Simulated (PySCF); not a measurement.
# How long does PBE0 take for C5H11FO2?

C5H11FO2 (SMILES COC(C)(CF)OC) has 19 atoms, and is taken here as neutral and with spin multiplicity 1. A TDDFT calculation at the PBE0/def2-SVPD level (257 basis functions) took 53 s in PySCF, on 1 thread of an Arm Neoverse V2. Every run below took under five minutes.

Neighbour distances: C–F 1.37 Å, C–O 1.41 to 1.42 Å, C–C 1.54 Å, C–H 1.09 Å. TDDFT calculations with polarisability, run with PySCF 2.14.0 (with in-house routines). Settings: def2-SVPD (257 functions); density fitting. Each one ran with 1 thread of an Arm Neoverse V2.
- KT3 (1 singlet): 67 s; lowest singlet excitation 6.19 eV, HOMO–LUMO gap 6.17 eV
- PBE0 (6 singlets and 2 triplets): 53 s; lowest singlet excitation 7.38 eV, HOMO–LUMO gap 8.49 eV

No cost ratio is given, since the runs differ in settings.

Each time is the wall time of a single run on a shared host, where other jobs can slow it. Results belong to these settings; their convergence is not shown here.
